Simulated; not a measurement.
Ba3SrSn4O12 at 2 levels of theory: results, times and hardware

The system is a periodic cell of composition Ba3SrSn4O12. A run at the HSE06+SOC level (40 atoms, 1×1×1 k mesh) needed 11 min, on 7 threads of an Arm Neoverse V2.

Cell: 40 atoms, edges of 8.211 Å, angles of 90°, 13.84 Å³ per atom. Single point with forces, populations and analysis of states, run with an electronic-structure code. Settings: plane waves to 420 eV with PAW; a 1×1×1 k mesh; noncollinear spin. HSE06+SOC took 11 min on 7 threads of an Arm Neoverse V2. Result: gap 2.74 eV, largest force 0.091 eV/Å.

Starting cell: 40 atoms, edges of 8.205 Å, angles of 90°, 13.81 Å³ per atom. Relaxation of the atoms and part of the cell, run with an electronic-structure code. Further output: populations. Settings: plane waves to 420 eV with PAW; a 1×1×1 shifted k mesh; no spin polarisation; symmetry off. PBEsol took 20 s on 7 threads of an Arm Neoverse V2. Result: relaxed volume 13.84 Å³/atom, gap 2.60 eV.

The HSE06+SOC run was launched with:
    dft run in.yaml --threads 7 --pin off --max-ram 13300MiB --runs-dir r --events-out ev --progress --plain

Times are wall-clock times, each measured once on a host shared with other jobs, which makes it rough. The program was a development build of December 2026, and later builds may differ in speed. With spin, its times can include a search for a lower state. Gaps are read on the k mesh, which can miss the band edges. The 1×1×1 mesh is coarse, and a denser one would cost more. Results belong to these settings; their convergence is not shown here.
